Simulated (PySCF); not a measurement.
How long does CCSD take for C2H5AsSe?

C2H5AsSe has 9 atoms, and is taken here as neutral and with spin multiplicity 1. A run at the CCSD/6-31G** level (117 basis functions) took 68 s in PySCF, on 1 thread of an Intel Xeon at 2.7 GHz.

Neighbour distances include: As–Se 2.96 Å, C–Se 1.98 Å, C–As 2.00 Å, As–H 1.51 Å. Single points, computed with PySCF 2.14.0. Each one ran with 1 thread of an Intel Xeon at 2.7 GHz.

Method  Basis                     Energy (hartree)  Correlation energy (hartree)  HOMO–LUMO gap (eV)  Dipole (D)  Wall time  Notes
HF      def2-SVP (117 functions)  −4712.01726       –                             11.13               0.95        39 s       also forces
B3LYP   6-31G* (110 functions)    −4716.11734       –                             4.58                0.82        82 s       Cartesian functions; also forces
PBE0    def2-SVP (117 functions)  −4715.34226       –                             5.14                0.76        85 s       also forces
B2PLYP  pcseg-2 (216 functions)   −4715.85656       –                             –                   –           12 min     20 frozen orbitals
CCSD    6-31G** (117 functions)   −4712.87967       −0.82186                      –                   –           68 s       20 frozen orbitals

With matching settings and hardware, PBE0/def2-SVP took about 2.2 times as long as HF/def2-SVP. No ratio to HF/def2-SVP is drawn for B3LYP/6-31G*, B2PLYP/pcseg-2 or CCSD/6-31G**, since the runs differ in settings.

The CCSD/6-31G** run was launched with:
    OMP_NUM_THREADS=1 python calc.py

Each time is the wall time of a single run on a host shared with other jobs, which makes it rough. Results belong to these settings; their convergence is not shown here.
